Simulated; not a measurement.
# Timings for RbYbSe2: PBE and r²SCAN

The system is a crystal of composition RbYbSe2. A run at the r²SCAN+U level (4 atoms, 5×5×5 k mesh) needed 13 s, on 4 threads of an Intel Xeon 6975P-C (Granite Rapids). Every run below took under a minute.

Cell: 4 atoms, space group R-3m, edges of 8.120 Å, angles of 30.4°, 30.44 Å³ per atom. Single points with forces, stress and populations, computed with an electronic-structure code. Settings: a 5×5×5 k mesh; spin-polarised.
- PBE+U (plane waves to 420 eV with PAW; U = 4 eV on Yb; also fields on a grid): 14 s on 4 threads of an AMD EPYC 9R45 (Zen 5); no gap, pressure 0.5 GPa, largest force 0.299 eV/Å, net moment 0.83 μB
- r²SCAN+U (plane waves to 500 eV with PAW; U = 1 eV on Yb): 13 s on 4 threads of an Intel Xeon 6975P-C (Granite Rapids); no gap, pressure −0.8 GPa, largest force 0.432 eV/Å, net moment 0.89 μB

No ratio is drawn from the two times, since the runs differ in hardware and settings.

The r²SCAN+U run was launched with `dft run input.yaml --threads 4 --pin off --max-ram 6144MiB --backend cpu --events-out ev --progress --plain --runs-dir out`.

Times are wall-clock times, each measured once on a host shared with other jobs, which makes it rough. The times of the program are those of a development build of December 2026. With spin, its times can include a search for a lower state. The results hold for the settings shown, and need not be converged.
